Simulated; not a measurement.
# How long does HSE06 take for Rb2PdI2Br4?

The system is a crystal of composition Rb2PdI2Br4. A run at the HSE06 level (9 atoms, 4×4×4 k mesh) needed 2.4 min, on one NVIDIA H100 GPU and 2 threads of an AMD EPYC 7R13 (Zen 3). Every run below took under five minutes.

Cell: 9 atoms, space group I4/mmm, edges of 7.427 Å, angles of 111.1°, 111.1° and 106.3°, 34.96 Å³ per atom. Single points with forces, stress and bands on a path, run with an electronic-structure code. Settings: a 4×4×4 k mesh; no spin polarisation.

| Method | Basis | Gap (eV) | Pressure (GPa) | Largest force (eV/Å) | Wall time | Hardware |
| --- | --- | --- | --- | --- | --- | --- |
| PBE | PAW, 420 eV | 0.50 | 0.8 | 0.117 | 17 s | 2 threads, AMD EPYC 7R13 (Zen 3) |
| r²SCAN | PAW, 500 eV | 0.67 | 0.0 | 0.000 | 15 s | 2 threads, AMD EPYC 7R13 (Zen 3) |
| HSE06 | PAW, 420 eV | 1.24 | −0.1 | 0.520 | 2.4 min | 1 × NVIDIA H100 + 2 threads, AMD EPYC 7R13 (Zen 3) |
| PBE0 | PAW, 420 eV | 1.90 | −0.1 | 0.615 | 2.7 min | 1 × NVIDIA H100 + 2 threads, AMD EPYC 7R13 (Zen 3) |

No ratio to PBE is drawn for r²SCAN, HSE06 or PBE0, since the runs differ in hardware or settings. The gap is 0.74 eV wider with HSE06 than with PBE.

Starting cell: 9 atoms, space group I4/mmm, edges of 7.532 Å, angles of 111.1°, 111.1° and 106.3°, 36.46 Å³ per atom. Relaxation of cell and atoms, computed with an electronic-structure code. Further output: fields on a grid. Settings: plane waves to 500 eV with PAW; a 4×4×4 k mesh; no spin polarisation. r²SCAN took 64 s on 2 threads of an AMD EPYC 7R13 (Zen 3). Result: relaxed volume 34.96 Å³/atom, gap 0.67 eV.

The r²SCAN (relaxation) run was launched with `dft run input.yaml --threads 2 --pin off --max-ram 20275MiB --backend cpu --events-out ev --progress --plain --runs-dir out`.

Times are wall-clock times, each measured once on a host shared with other jobs, which makes it rough. Other jobs may have used the GPU too. The times of the program are those of a development build of December 2026. Gaps are read on the k mesh, which can miss the band edges. Results belong to these settings; their convergence is not shown here.
